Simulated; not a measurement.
# Timings for HfPt3: PBE, PBE0 and more

HfPt3 has 4 atoms, and is taken here as neutral and with spin multiplicity 1. A run at the PBE0-D4/def2-TZVPD level (172 basis functions) needed 4.8 s, on 4 threads of an Arm Neoverse V2, building on an earlier run.

Neighbour distances: Pt–Pt 2.83 Å, Hf–Pt 2.37 to 2.42 Å. Single points, run with an electronic-structure code. Settings: def2-TZVPD (172 functions); no search from other starts; core potential; started from an earlier run. Hardware for each run: 4 threads of an Arm Neoverse V2.

| Method | Energy (hartree) | HOMO–LUMO gap (eV) | Wall time |
| --- | --- | --- | --- |
| PBE-D4 | −406.33265 | 0.18 | 4.4 s |
| r²SCAN-D4 | −406.32083 | 0.40 | 7.5 s |
| PBE0-D4 | −406.09113 | 1.73 | 4.8 s |

No ratio to PBE-D4 is drawn for r²SCAN-D4 or PBE0-D4, because of a start from an earlier run.

The PBE0-D4 run was launched with `dft run in.yaml --threads 4 --pin off --events-out ev --progress --plain --max-ram 3916MiB`.

Times are wall-clock times, each measured once on a host shared with other jobs, which makes it rough. The times of the program are those of a development build of December 2026. Results belong to these settings; their convergence is not shown here.
